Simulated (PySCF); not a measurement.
# How long does B3LYP take for C6H7N5S?

C6H7N5S (SMILES CSc1nc2c(N)ncnc2[nH]1) has 19 atoms, and is taken here as neutral and with spin multiplicity 1. An NMR calculation at the B3LYP/pcSseg-1 level (246 basis functions) took 2.2 min in PySCF, on 1 thread of an Intel Xeon Platinum 8375C (Ice Lake).

Neighbour distances include: C–S 1.73 to 1.81 Å, C–N 1.30 to 1.38 Å, C–C 1.40 to 1.41 Å, N–H 1.00 to 1.01 Å. NMR calculations, computed with PySCF 2.14.0 (with in-house routines). Settings: pcSseg-1 (246 functions); density fitting. Each one ran with 1 thread of an Intel Xeon Platinum 8375C (Ice Lake).
- PBE: 3.7 min; mean C shielding 58.1 ppm, mean H shielding 26.77 ppm, HOMO–LUMO gap 3.80 eV
- B3LYP: 2.2 min; mean C shielding 53.3 ppm, mean H shielding 26.91 ppm, HOMO–LUMO gap 5.26 eV
- PBE0 (also fields on a grid): 2.4 min; mean C shielding 59.4 ppm, mean H shielding 26.74 ppm, HOMO–LUMO gap 5.64 eV

No ratio to PBE is drawn for B3LYP or PBE0, because of different settings or possibly different loads on the hosts. A busy host probably lengthened the runs of PBE, B3LYP and PBE0.

Each time is the wall time of a single run on a host shared with other jobs, which makes it rough. Results belong to these settings; their convergence is not shown here.
